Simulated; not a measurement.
# Timings for C3H3F3OS2: HF and r²SCAN

C3H3F3OS2 (SMILES O=[SH]C(=S)C(F)(F)CF) has 12 atoms, and is taken here as neutral and with spin multiplicity 1. A run at the r²SCAN-D4/def2-SVP level (149 basis functions) needed 2.1 s, on 2 threads of an Intel Xeon 6975P-C (Granite Rapids).

Neighbour distances include: S–O 1.45 Å, C–S 1.60 to 1.87 Å, C–F 1.35 to 1.36 Å, C–C 1.51 to 1.54 Å. Single points, run with an electronic-structure code. Each run used 2 threads of an Intel Xeon 6975P-C (Granite Rapids).

| Method | Basis | Energy (hartree) | Wall time | Notes |
| --- | --- | --- | --- | --- |
| r²SCAN-D4 | def2-SVP (149 functions) | −1286.24942 | 2.1 s | no search from other starts |
| HF | STO-3G (56 functions) | −1268.01328 | 0.36 s |  |

No ratio is drawn from the two times, since the runs differ in settings.

The r²SCAN-D4/def2-SVP run was launched with `dft run input.yaml --threads 2 --pin off --max-ram 5220MiB --events-out events.jsonl --progress --plain --runs-dir runs`.

Each time is the wall time of a single run on a shared host, where other jobs can slow it. The program was a development build of December 2026, and later builds may differ in speed. Unless noted, its times include a search for a lower state from other starts. Results belong to these settings; their convergence is not shown here.
